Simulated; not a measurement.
# How long does PBE0 take for C3H9ClZr?

C3H9ClZr has 14 atoms, and is taken here with a charge of −1 and with spin multiplicity 2. A run at the PBE0/def2-SVPD level (193 basis functions) finished in 16 s, on 2 threads of an Arm Neoverse V2. Every run below took under five minutes.

Neighbour distances: Zr–Cl 2.36 Å, Zr–C 2.20 Å, C–H 1.10 to 1.11 Å. Single point, computed with an electronic-structure code. Settings: def2-SVPD (193 functions); unrestricted; no search from other starts; core potential. PBE0 took 16 s on 2 threads of an Arm Neoverse V2. Result: energy −626.51182 hartree.

Another geometry was used too. Neighbour distances: Zr–Cl 2.36 Å, Zr–C 2.20 Å, C–H 1.10 Å. Single point with forces, run with an electronic-structure code. Settings: def2-SVPD (193 functions); restricted open-shell; core potential. revPBE0-D3(BJ) took 2.1 min on 4 threads of an Arm Neoverse V2. Result: energy −626.73735 hartree.

The PBE0 run was launched with `dft run input.yaml --threads 2 --pin off --max-ram 6090MiB --events-out events.jsonl --progress --plain --runs-dir runs`.

Times are wall-clock times, each measured once on a shared host, where other jobs can slow it. The times of the program are those of a development build of December 2026. Unless noted, its times include a search for a lower state from other starts. Results belong to these settings; their convergence is not shown here.
